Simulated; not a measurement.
# How long does r²SCAN take for NaZnAsH4O6?

The system is a periodic cell of composition NaZnAsH4O6. A run at the r²SCAN level (26 atoms, 4×4×3 k mesh) took 2.8 min, on 1 thread of an Arm Neoverse V1. Every run below took under five minutes.

Cell: 26 atoms, space group P-1, edges of 6.006, 6.222 and 8.068 Å, angles of 84.6°, 83.4° and 88.6°, 11.47 Å³ per atom. Single points with forces, stress, populations and field gradients, computed with an electronic-structure code. Settings: a 4×4×3 k mesh; no spin polarisation. Hardware for each run: 1 thread of an Arm Neoverse V1.
- PBE (plane waves to 420 eV with PAW): 83 s; gap 2.93 eV, pressure −0.9 GPa, largest force 0.399 eV/Å
- r²SCAN (plane waves to 500 eV with PAW): 2.8 min; gap 3.50 eV, pressure −5.3 GPa, largest force 1.004 eV/Å

No cost ratio is given, since the runs differ in settings.

The r²SCAN run was launched with `dft run input.yaml --threads 1 --pin off --max-ram 2560MiB --backend cpu --events-out ev --progress --plain --runs-dir out`.

Times are wall-clock times, each measured once on a shared host, where other jobs can slow it. The times of the program are those of a development build of December 2026. Gaps are read on the k mesh, which can miss the band edges. Results belong to these settings; their convergence is not shown here.
